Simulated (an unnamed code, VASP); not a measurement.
# What r²SCAN cost for CsTlCl2

The system is a crystal of composition CsTlCl2. A relaxation of cell and atoms at the r²SCAN+rVV10 level (4 atoms, 6×6×6 k mesh) finished in 57 s in the unnamed code, on 2 threads of an Arm Neoverse V1.

Starting cell: 4 atoms, space group Fm-3m, edges of 5.547 Å, angles of 60°, 30.17 Å³ per atom. Relaxation of cell and atoms, computed with the unnamed code. Further output: fields on a grid. Settings: plane waves to 500 eV with PAW; a 6×6×6 k mesh; no spin polarisation. r²SCAN+rVV10 took 57 s on 2 threads of an Arm Neoverse V1. Result: relaxed volume 30.72 Å³/atom, gap 4.38 eV.

The cell is the same as at the start above. Single point with forces and stress, run with VASP 6.6.1. Settings: plane waves to 500 eV with PAW (Cl, Cs_sv, Tl_d); a 6×6×6 k mesh; no spin polarisation; PBEsol. Result: gap 3.80 eV, pressure 0.0 GPa.

The r²SCAN+rVV10 run was launched with `dft run input.yaml --threads 2 --pin off --max-ram 2211MiB --backend cpu --events-out ev --progress --plain --runs-dir out`.

Times are wall-clock times, each measured once on a host shared with other jobs, which makes it rough. The unnamed code was a development build of December 2026, and later builds may differ in speed. Gaps are read on the k mesh, which can miss the band edges. The results hold for the settings shown, and need not be converged.
